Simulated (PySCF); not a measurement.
# C3H19O5S at 2 levels of theory: results, times and hardware

C3H19O5S (SMILES C[S+](C)C.O.O.O.O.O) has 28 atoms, and is taken here with a charge of +1 and with spin multiplicity 1. An NMR calculation at the PBE0/pcSseg-1 level (255 basis functions) needed 4.0 min in PySCF, on 1 thread of an Intel Xeon at 2.5 GHz. Every run below took under ten minutes.

Neighbour distances: C–S 1.81 to 1.82 Å, O–H 0.96 to 0.98 Å, C–H 1.08 to 1.09 Å. No bond of normal length joins its 6 pieces, which come within 1.78 Å. NMR calculations, run with PySCF 2.14.0 (with in-house routines). Settings: density fitting. Each one ran with 1 thread of an Intel Xeon at 2.5 GHz.
- OPBE (IGLO-II, 325 functions): 5.5 min; mean C shielding 155.1 ppm, mean H shielding 29.52 ppm, HOMO–LUMO gap 5.93 eV
- PBE0 (pcSseg-1, 255 functions; also field gradients): 4.0 min; mean C shielding 149.7 ppm, mean H shielding 28.84 ppm, HOMO–LUMO gap 8.55 eV

No cost ratio is given, since the runs differ in settings.

Times are wall-clock times, each measured once on a host shared with other jobs, which makes it rough. Results belong to these settings; their convergence is not shown here.
